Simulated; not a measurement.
# The cost of calculations on SnH2S2

SnH2S2 has 5 atoms, and is taken here with a charge of −1 and with spin multiplicity 2. A run at the PBE0/def2-TZVPD level (166 basis functions) took 3.3 s, on 2 threads of an Intel Xeon Platinum 8488C (Sapphire Rapids). Every run below took under ten seconds.

Neighbour distances: Sn–S 2.45 to 2.46 Å, S–H 1.35 Å. Single point, run with an electronic-structure code. Settings: def2-TZVPD (166 functions); unrestricted; no search from other starts; core potential. PBE0 took 3.3 s on 2 threads of an Intel Xeon Platinum 8488C (Sapphire Rapids). Result: energy −1011.75519 hartree.

Another geometry was used too. Neighbour distances: Sn–S 2.44 Å, S–H 1.34 Å. Single point, run with an electronic-structure code. Settings: def2-mTZVP (86 functions); restricted open-shell; core potential. RPBE-D3(BJ) took 1.6 s on 4 threads of an Intel Xeon 6975P-C (Granite Rapids). Result: energy −1012.03256 hartree.

The PBE0/def2-TZVPD run was launched with `dft run input.yaml --threads 2 --pin off --max-ram 5220MiB --events-out events.jsonl --progress --plain --runs-dir runs`.

Times are wall-clock times, each measured once on a host shared with other jobs, which makes it rough. The program was a development build of December 2026, and later builds may differ in speed. Unless noted, its times include a search for a lower state from other starts. Results belong to these settings; their convergence is not shown here.
